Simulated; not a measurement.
# What HF and r²SCAN cost for SiPNH2O

SiPNH2O (SMILES N#P.O=[SiH2]) has 6 atoms, and is taken here as neutral and with spin multiplicity 1. A run at the r²SCAN-D4/def2-SVP level (74 basis functions) finished in 4.2 s, on 1 thread of an AMD EPYC (Zen 3).

Neighbour distances: P–N 1.46 Å, Si–O 1.51 Å, Si–H 1.45 Å. No bond of normal length joins PN and SiH2O, which come within 2.52 Å. Single points, run with an electronic-structure code. Each one ran with 1 thread of an AMD EPYC (Zen 3).

| Method | Basis | Energy (hartree) | Wall time | Notes |
| --- | --- | --- | --- | --- |
| r²SCAN-D4 | def2-SVP (74 functions) | −761.53355 | 4.2 s | no search from other starts |
| HF | STO-3G (30 functions) | −751.10466 | 0.54 s |  |

No ratio is drawn from the two times, since the runs differ in settings.

The r²SCAN-D4/def2-SVP run was launched with `dft run input.yaml --threads 1 --pin off --max-ram 2610MiB --events-out events.jsonl --progress --plain --runs-dir runs`.

Times are wall-clock times, each measured once on a host shared with other jobs, which makes it rough. The program was a development build of December 2026, and later builds may differ in speed. Unless noted, its times include a search for a lower state from other starts. The results hold for the settings shown, and need not be converged.
